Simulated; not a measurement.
# Timings for C4N4O4Ti: LDA, CCSD(T) and more

C4N4O4Ti (SMILES O=C=[N][Ti]([N]=C=O)([N]=C=O)[N]=C=O) has 13 atoms, and is taken here as neutral and with spin multiplicity 1. A run at the CCSD(T)/def2-TZVPP level (436 basis functions) took 39 s, on one NVIDIA H100 GPU and 4 threads of an AMD EPYC 7R13 (Zen 3). Every run below took under a minute.

Neighbour distances: Ti–N 1.87 Å, C–O 1.16 Å, C–N 1.20 Å. Single points, computed with an electronic-structure code. Hardware for each run: one NVIDIA H100 GPU and 4 threads of an AMD EPYC 7R13 (Zen 3).

| Method | Basis | Energy (hartree) | Correlation energy (hartree) | HOMO–LUMO gap (eV) | Wall time | Notes |
| --- | --- | --- | --- | --- | --- | --- |
| LDA | def2-TZVPP (436 functions) | −1515.09925 | – | 3.42 | 1.8 s |  |
| revPBE-D4 | def2-TZVPP (436 functions) | −1522.10135 | – | 3.44 | 2.0 s |  |
| B97M-V | def2-TZVPP (436 functions) | −1522.00264 | – | 3.78 | 3.0 s |  |
| r²SCAN-D4 | def2-TZVPP (436 functions) | −1521.97543 | – | 3.74 | 2.7 s | also forces |
| BHLYP-D4 | def2-TZVPP (436 functions) | −1521.91421 | – | 7.64 | 2.1 s |  |
| HSE06-D4 | def2-TZVPP (436 functions) | −1521.33955 | – | 4.70 | 2.3 s |  |
| PBE0-D4 | def2-TZVPP (436 functions) | −1521.37793 | – | 5.46 | 2.3 s |  |
| B2PLYP | def2-TZVPP (436 functions) | −1521.70244 | – | – | 2.9 s | 17 frozen orbitals |
| MP2 | def2-QZVPP (777 functions) | −1520.55216 | −2.86099 | – | 4.7 s | 17 frozen orbitals |
| RPA@PBE | def2-TZVPP (436 functions) | −1521.42939 | −4.00516 | – | 6.0 s | 17 frozen orbitals |
| CCSD(T) | def2-TZVPP (436 functions) | −1520.42201 | −2.77331 | – | 39 s | 17 frozen orbitals |

No ratio to LDA/def2-TZVPP is drawn for the higher levels, because of different settings or a GPU on a shared host.

The CCSD(T)/def2-TZVPP run was launched with `dft run in.yaml --threads 4 --pin off --events-out ev --progress --plain --max-ram 46080MiB --backend cuda --devices 0, --max-vram 37GiB`.

Times are wall-clock times, each measured once on a host shared with other jobs, which makes it rough. Other jobs may have used the GPU too. The times of the program are those of a development build of December 2026. Unless noted, its times include a search for a lower state from other starts. The results hold for the settings shown, and need not be converged.
